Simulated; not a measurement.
# The cost of calculations on B2Si

B2Si has 3 atoms, and is taken here as neutral and with spin multiplicity 5, which need not be its ground state. A run at the CCSDT(Q)/cc-pVDZ level (46 basis functions) took 33 s, on 1 thread of an Arm Neoverse V1. Every run below took under a minute.

Neighbour distances: B–Si 1.87 Å, B–B 1.54 Å. Single points, computed with an electronic-structure code.

| Method | Basis | Energy (hartree) | Correlation energy (hartree) | Dipole (D) | Wall time | Hardware | Notes |
| --- | --- | --- | --- | --- | --- | --- | --- |
| PBE | cc-pVDZ (46 functions) | −338.67742 | – | – | 6.0 s | 1 thread, Arm Neoverse V1 | unrestricted |
| r²SCAN | cc-pVDZ (46 functions) | −338.84990 | – | 0.64 | 17 s | 1 thread, Arm Neoverse V1 | unrestricted; also forces |
| HF | cc-pVDZ (46 functions) | −338.08166 | – | – | 1.2 s | 1 thread, Arm Neoverse V1 | unrestricted |
| B3LYP | cc-pVDZ (46 functions) | −338.92686 | – | – | 2.3 s | 1 thread, Arm Neoverse V1 | unrestricted |
| BHLYP | cc-pVDZ (46 functions) | −338.88360 | – | – | 2.2 s | 1 thread, Arm Neoverse V1 | unrestricted |
| PBE0 | cc-pVDZ (46 functions) | −338.71526 | – | 0.51 | 2.6 s | 1 thread, Arm Neoverse V1 | unrestricted; also forces |
| B2PLYP | cc-pVDZ (46 functions) | −338.71767 | – | – | 2.9 s | 1 thread, Arm Neoverse V1 | 7 frozen orbitals; unrestricted |
| RPA@PBE | cc-pVDZ (46 functions) | −338.39144 | −0.33325 | – | 8.0 s | 1 thread, Arm Neoverse V1 | 7 frozen orbitals; unrestricted |
| MRCISD+Q(10,11) | cc-pVDZ (46 functions) | −338.27977 | – | – | 34 s | 1 thread, Arm Neoverse V1 | frozen core; restricted open-shell |
| CCSD(T) | cc-pVDZ (46 functions) | −338.27800 | −0.19634 | – | 12 s | 1 thread, Arm Neoverse V1 | 7 frozen orbitals; unrestricted; also forces |
| CCSD(T) | cc-pVTZ (94 functions) | −338.33382 | −0.24070 | – | 14 s | 1 × NVIDIA H100 + 2 threads, AMD EPYC 7R13 (Zen 3) | 7 frozen orbitals; restricted open-shell; also forces |
| CCSDT(Q) | cc-pVDZ (46 functions) | −338.28080 | −0.19914 | – | 33 s | 1 thread, Arm Neoverse V1 | 7 frozen orbitals; unrestricted |

No ratio to PBE/cc-pVDZ is drawn for the higher levels, because of different hardware or settings or searches for a lower state. CCSDT(Q)/cc-pVDZ lies 2.80 millihartree below CCSD(T)/cc-pVDZ.

The CCSDT(Q)/cc-pVDZ run was launched with `dft run in.yaml --threads 1 --pin off --events-out ev --progress --plain --max-ram 2393MiB`.

Each time is the wall time of a single run on a shared host, where other jobs can slow it. Other jobs may have used the GPU too. The program was a development build of December 2026, and later builds may differ in speed. Unless noted, its times include a search for a lower state from other starts. The results hold for the settings shown, and need not be converged.
